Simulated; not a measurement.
# What PBE0 and CCSD(T) cost for InBGeSiH4

InBGeSiH4 has 8 atoms, and is taken here as neutral and with spin multiplicity 1. A run at the CCSD(T)/def2-SVP level (110 basis functions) finished in 8.7 s, on 2 threads of an Intel Xeon 6975P-C (Granite Rapids). Every run below took under ten seconds.

Neighbour distances include: In–Si 2.81 Å, Ge–Si 2.31 Å, B–Ge 2.16 Å, B–Si 2.23 Å. Single points, run with an electronic-structure code. Settings: core potential. Each one ran with 2 threads of an Intel Xeon 6975P-C (Granite Rapids).

| Method | Basis | Energy (hartree) | Correlation energy (hartree) | HOMO–LUMO gap (eV) | Dipole (D) | Wall time | Notes |
| --- | --- | --- | --- | --- | --- | --- | --- |
| PBE0 | def2-TZVPD (226 functions) | −2583.45734 | – | 3.07 | 2.88 | 6.6 s | also forces |
| MP2 | def2-TZVPP (227 functions) | −2581.24437 | −0.76617 | – | – | 9.3 s | 19 frozen orbitals |
| CCSD(T) | def2-SVP (110 functions) | −2580.64023 | −0.55887 | – | – | 8.7 s | 19 frozen orbitals |

No ratio to PBE0/def2-TZVPD is drawn for MP2/def2-TZVPP or CCSD(T)/def2-SVP, since the runs differ in settings.

The CCSD(T)/def2-SVP run was launched with `dft run input.yaml --threads 2 --pin off --max-ram 4350MiB --events-out events.jsonl --progress --plain --runs-dir runs`.

Times are wall-clock times, each measured once on a shared host, where other jobs can slow it. The times of the program are those of a development build of December 2026. Unless noted, its times include a search for a lower state from other starts. Results belong to these settings; their convergence is not shown here.
